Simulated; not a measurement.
# How long does RPA@PBE0 take for C2H7ClSi?

C2H7ClSi has 11 atoms, and is taken here with a charge of +1 and with spin multiplicity 2. A run at the RPA@PBE0/def2-TZVPD level (226 basis functions) needed 30 s, on 4 threads of an Intel Xeon Platinum 8259CL (Cascade Lake). Every run below took under a minute.

Neighbour distances include: C–Cl 1.79 Å, Si–C 1.88 Å, C–C 1.51 Å, Si–H 1.49 Å. Single points, run with an electronic-structure code. Settings: unrestricted. Each run used 4 threads of an Intel Xeon Platinum 8259CL (Cascade Lake).
- CAM-B3LYP-D4 (aug-cc-pVDZ, 163 functions): 20 s; energy −829.70001 hartree
- RPA@PBE0 (def2-TZVPD, 226 functions; 12 frozen orbitals; density fitting): 30 s; energy −828.90442 hartree, correlation energy −1.01804 hartree

No cost ratio is given, since the runs differ in settings.

The RPA@PBE0/def2-TZVPD run was launched with `dft run in.yaml --threads 4 --pin off --events-out ev --progress --plain --max-ram 10444MiB`.

Each time is the wall time of a single run on a host shared with other jobs, which makes it rough. The times of the program are those of a development build of December 2026. Unless noted, its times include a search for a lower state from other starts. The results hold for the settings shown, and need not be converged.
